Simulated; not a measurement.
# How long does r²SCAN take for FeCl4?

The system is a crystal of composition FeCl4. A relaxation of cell and atoms at the r²SCAN level (5 atoms, 6×6×10 k mesh) finished in 3.2 min, on 4 threads of an Intel Xeon Platinum 8259CL (Cascade Lake).

Starting cell: 5 atoms, space group Cmmm, edges of 5.991, 5.991 and 3.496 Å, angles of 90°, 90° and 100.4°, 24.69 Å³ per atom. Relaxations of cell and atoms, run with an electronic-structure code. Further output: populations. Settings: a 6×6×10 k mesh; spin-polarised.
- PBE-D3(BJ) (plane waves to 420 eV with PAW): 4.3 min on 1 thread of an Arm Neoverse V1; relaxed volume 23.66 Å³/atom, no gap, net moment 3.78 μB
- r²SCAN (plane waves to 500 eV with PAW): 3.2 min on 4 threads of an Intel Xeon Platinum 8259CL (Cascade Lake); relaxed volume 25.11 Å³/atom, no gap, net moment 4.01 μB

No ratio is drawn from the two times, since the runs differ in hardware and settings.

The r²SCAN run was launched with `dft run input.yaml --threads 4 --pin off --max-ram 8192MiB --backend cpu --events-out ev --progress --plain --runs-dir out`.

Each time is the wall time of a single run on a shared host, where other jobs can slow it. The program was a development build of December 2026, and later builds may differ in speed. With spin, its times can include a search for a lower state. Some runs may not have reached the lowest state. Results belong to these settings; their convergence is not shown here.
